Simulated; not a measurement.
AlH5O: results and run times by method

AlH5O has 7 atoms, and is taken here as neutral and with spin multiplicity 3, which need not be its ground state. A run at the full CI/STO-3G level (19 basis functions) finished in 26 s, on 1 thread of an Arm Neoverse V2. Every run below took under five minutes.

Neighbour distances: Al–O 1.89 Å, Al–H 1.57 Å, O–H 0.96 Å. Single points, computed with an electronic-structure code. Settings: STO-3G (19 functions); unrestricted. Each run used 1 thread of an Arm Neoverse V2.

Method    Energy (hartree)  Correlation energy (hartree)  Wall time  Notes
PBE       −316.07599        –                             2.7 s
revPBE    −316.24422        –                             2.7 s
r²SCAN    −316.24676        –                             6.0 s
HF        −315.33679        –                             0.26 s
B3LYP     −316.30886        –                             2.5 s
HSE06     −316.09173        –                             2.9 s
ωB97M-V   −316.27767        –                             34 s
B2PLYP    −316.01589        –                             3.3 s      6 frozen orbitals
MP2       −315.40037        −0.06358                      0.60 s     6 frozen orbitals
RPA@PBE   −315.54744        −0.27649                      3.9 s      6 frozen orbitals
CCSD(T)   −315.43913        −0.10234                      0.72 s     6 frozen orbitals
CCSDT     −315.44323        −0.10645                      1.8 s      6 frozen orbitals
CCSDT(Q)  −315.44379        −0.10701                      2.1 s      6 frozen orbitals
CCSDTQ    −315.44408        −0.10730                      65 s       6 frozen orbitals
full CI   −315.44412        –                             26 s       6 frozen orbitals

No ratio to PBE is drawn for the higher levels, because of different settings or searches for a lower state. CCSDTQ lies 4.95 millihartree below CCSD(T). The T1 diagnostic reaches 0.086, so coupled cluster is less dependable here than usual.

The full CI run was launched with:
    dft run job.yaml --threads 1 --pin off --max-ram 2610MiB --events-out events.jsonl --progress --plain --runs-dir runs

Each time is the wall time of a single run on a shared host, where other jobs can slow it. The times of the program are those of a development build of December 2026. Unless noted, its times include a search for a lower state from other starts. Results belong to these settings; their convergence is not shown here.
